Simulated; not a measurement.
# How long does r²SCAN take for CH5FSi2?

CH5FSi2 (SMILES C[Si][SiH2]F) has 9 atoms, and is taken here as neutral and with spin multiplicity 1. A run at the r²SCAN-D4/def2-SVP level (89 basis functions) finished in 2.5 s, on 1 thread of an Intel Xeon Platinum 8488C (Sapphire Rapids). Every run below took under ten seconds.

Neighbour distances include: Si–Si 2.30 Å, Si–F 1.63 Å, Si–C 1.93 Å, Si–H 1.47 Å. Single points, computed with an electronic-structure code. Each one ran with 1 thread of an Intel Xeon Platinum 8488C (Sapphire Rapids).

| Method | Basis | Energy (hartree) | Wall time | Notes |
| --- | --- | --- | --- | --- |
| r²SCAN-D4 | def2-SVP (89 functions) | −719.50224 | 2.5 s | no search from other starts |
| HF | STO-3G (33 functions) | −709.51300 | 0.20 s |  |

No cost ratio is given, since the runs differ in settings.

The r²SCAN-D4/def2-SVP run was launched with `dft run input.yaml --threads 1 --pin off --max-ram 2610MiB --events-out events.jsonl --progress --plain --runs-dir runs`.

Times are wall-clock times, each measured once on a shared host, where other jobs can slow it. The program was a development build of December 2026, and later builds may differ in speed. Unless noted, its times include a search for a lower state from other starts. The results hold for the settings shown, and need not be converged.
